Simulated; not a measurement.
# What r²SCAN and CCSD(T) cost for CH4FO

CH4FO (SMILES [OH2+]CF) has 7 atoms, and is taken here with a charge of +1 and with spin multiplicity 1. A run at the CCSD(T)/def2-TZVPP level (149 basis functions) took 46 s, on 1 thread of an Intel Xeon at 2.5 GHz (Skylake/Cascade Lake). Every run below took under a minute.

Neighbour distances: C–F 1.32 Å, C–O 1.55 Å, O–H 0.99 Å, C–H 1.09 Å. Single points, run with an electronic-structure code. Hardware for each run: 1 thread of an Intel Xeon at 2.5 GHz (Skylake/Cascade Lake).
- PBE0 (def2-TZVPD, 153 functions; also forces): 7.2 s; energy −215.12097 hartree, HOMO–LUMO gap 10.50 eV
- CCSD(T) (def2-TZVPP, 149 functions; 3 frozen orbitals): 46 s; energy −214.98515 hartree, correlation energy −0.69726 hartree

No ratio is drawn from the two times, since the runs differ in settings.

Another geometry was used too. Neighbour distances: C–F 1.33 Å, C–O 1.46 Å, O–H 0.99 Å, C–H 1.10 Å. Single point, computed with an electronic-structure code. Settings: def2-SVP (62 functions); no search from other starts. r²SCAN-D4 took 2.1 s on 1 thread of an Intel Xeon at 2.5 GHz (Skylake/Cascade Lake). Result: energy −214.97490 hartree.

The CCSD(T)/def2-TZVPP run was launched with `dft run input.yaml --threads 1 --pin off --max-ram 2610MiB --events-out events.jsonl --progress --plain --runs-dir runs`.

Times are wall-clock times, each measured once on a shared host, where other jobs can slow it. The times of the program are those of a development build of December 2026. Unless noted, its times include a search for a lower state from other starts. Results belong to these settings; their convergence is not shown here.
